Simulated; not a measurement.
# How long does r²SCAN take for Y2C?

The system is a crystal of composition Y2C. A relaxation of cell and atoms at the r²SCAN level (3 atoms, 12×12×10 k mesh) took 2.1 min, on 1 thread of a virtual AMD Turin (Zen 5). Every run below took under five minutes.

Starting cell: 3 atoms, space group P6/mmm, edges of 4.160, 4.160 and 4.491 Å, angles of 90°, 90° and 120°, 22.43 Å³ per atom. Relaxations of cell and atoms, run with an electronic-structure code. Settings: no spin polarisation.
- PBE (plane waves to 420 eV with PAW; 6×6×4 mesh): 21 s on 1 thread of an Intel Xeon 6975P-C (Granite Rapids); relaxed volume 18.47 Å³/atom, no gap
- r²SCAN (plane waves to 500 eV with PAW; 12×12×10 mesh): 2.1 min on 1 thread of a virtual AMD Turin (Zen 5); relaxed volume 18.31 Å³/atom, no gap

No cost ratio is given, since the runs differ in hardware and settings.

The r²SCAN run was launched with `dft run input.yaml --threads 1 --pin off --max-ram 3072MiB --backend cpu --events-out ev --progress --plain --runs-dir out`.

Each time is the wall time of a single run on a shared host, where other jobs can slow it. The times of the program are those of a development build of December 2026. Results belong to these settings; their convergence is not shown here.
